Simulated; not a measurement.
# The cost of calculations on C7H4BN

C7H4BN (SMILES C#CC1=CC=CB1C#N) has 13 atoms, and is taken here as neutral and with spin multiplicity 1. A run at the CCSD(T)/def2-SVP level (146 basis functions) needed 1.8 min, on 2 threads of an Intel Xeon at 2.5 GHz (Skylake/Cascade Lake). Every run below took under five minutes.

Neighbour distances: C–N 1.16 Å, C–C 1.22 to 1.50 Å, B–C 1.53 to 1.60 Å, C–H 1.07 to 1.09 Å. Single points, run with an electronic-structure code. Hardware for each run: 2 threads of an Intel Xeon at 2.5 GHz (Skylake/Cascade Lake).

| Method | Basis | Energy (hartree) | Correlation energy (hartree) | Wall time | Notes |
| --- | --- | --- | --- | --- | --- |
| MP2 | def2-TZVPP (335 functions) | −347.89001 | −1.33058 | 66 s | 9 frozen orbitals |
| CCSD(T) | def2-SVP (146 functions) | −347.37418 | −1.20130 | 1.8 min | 9 frozen orbitals |

No cost ratio is given, since the runs differ in settings.

Another geometry was used too. Neighbour distances: C–N 1.15 Å, C–C 1.20 to 1.47 Å, B–C 1.51 to 1.60 Å, C–H 1.05 to 1.08 Å. Single point, computed with an electronic-structure code. Settings: def2-SVP (146 functions); no search from other starts. r²SCAN-D4 took 5.7 s on 2 threads of an Intel Xeon at 2.5 GHz (Skylake/Cascade Lake). Result: energy −348.15704 hartree, HOMO–LUMO gap 1.24 eV.

The CCSD(T)/def2-SVP run was launched with `dft run input.yaml --threads 2 --pin off --max-ram 5220MiB --events-out events.jsonl --progress --plain --runs-dir runs`.

Each time is the wall time of a single run on a host shared with other jobs, which makes it rough. The times of the program are those of a development build of December 2026. Unless noted, its times include a search for a lower state from other starts. The results hold for the settings shown, and need not be converged.
